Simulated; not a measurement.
# How long does HSE06 take for BeGa11P12?

The system is a supercell of composition BeGa11P12 with a charge of −1 per cell. A run at the HSE06 level (24 atoms, 1×1×1 shifted k mesh) needed 7.3 s, on one NVIDIA H100 GPU and 4 threads of an AMD EPYC 7R13 (Zen 3). Every run below took under a minute.

Cell: 24 atoms, edges of 7.691, 7.691 and 11.537 Å, angles of 60°, 20.11 Å³ per atom. Single points with forces, populations and analysis of states, computed with an electronic-structure code. Settings: a 1×1×1 shifted k mesh; no spin polarisation; symmetry off.

| Method | Basis | Gap (eV) | Largest force (eV/Å) | Wall time | Hardware |
| --- | --- | --- | --- | --- | --- |
| r²SCAN | PAW, 500 eV | 2.31 | 0.167 | 17 s | 4 threads, AMD EPYC 7R13 (Zen 3) |
| HSE06 | PAW, 420 eV | – | 0.105 | 7.3 s | 1 × NVIDIA H100 + 4 threads, AMD EPYC 7R13 (Zen 3) |

No ratio is drawn from the two times, since the runs differ in hardware and settings. At one k point in this cell, the results of HSE06 may be off.

The HSE06 run was launched with `dft run in.yaml --threads 4 --pin off --max-ram 42750MiB --runs-dir r --events-out ev --progress --plain --backend cuda --devices 0, --max-vram 37GiB`.

Each time is the wall time of a single run on a host shared with other jobs, which makes it rough. Other jobs may have used the GPU too. The times of the program are those of a development build of December 2026. Gaps lie between the cell's highest filled and lowest empty level on the k mesh. The 1×1×1 mesh is coarse, and a denser one would cost more. Results belong to these settings; their convergence is not shown here.
